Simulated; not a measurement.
# CH6BFSeSi at 2 levels of theory: results, times and hardware

CH6BFSeSi has 11 atoms, and is taken here with a charge of +1 and with spin multiplicity 2. A run at the B3LYP-D4/def2-mTZVP level (133 basis functions) finished in 9.0 s, on 4 threads of an Arm Neoverse V2. Every run below took under ten seconds.

Neighbour distances include: B–Se 1.92 Å, Si–F 1.60 Å, Si–C 1.87 Å, B–C 1.55 Å. Single points with forces, computed with an electronic-structure code. Settings: unrestricted. Each run used 4 threads of an Arm Neoverse V2.

| Method | Basis | Energy (hartree) | Wall time | Notes |
| --- | --- | --- | --- | --- |
| RPBE-D3(BJ) | 6-31G (79 functions) | −2856.59321 | 1.4 s | no search from other starts |
| B3LYP-D4 | def2-mTZVP (133 functions) | −2857.31742 | 9.0 s |  |

No cost ratio is given, since the runs differ in settings.

The B3LYP-D4/def2-mTZVP run was launched with `dft run in.yaml --threads 4 --pin off --events-out ev --progress --plain --max-ram 10444MiB`.

Times are wall-clock times, each measured once on a host shared with other jobs, which makes it rough. The program was a development build of December 2026, and later builds may differ in speed. Unless noted, its times include a search for a lower state from other starts. The results hold for the settings shown, and need not be converged.
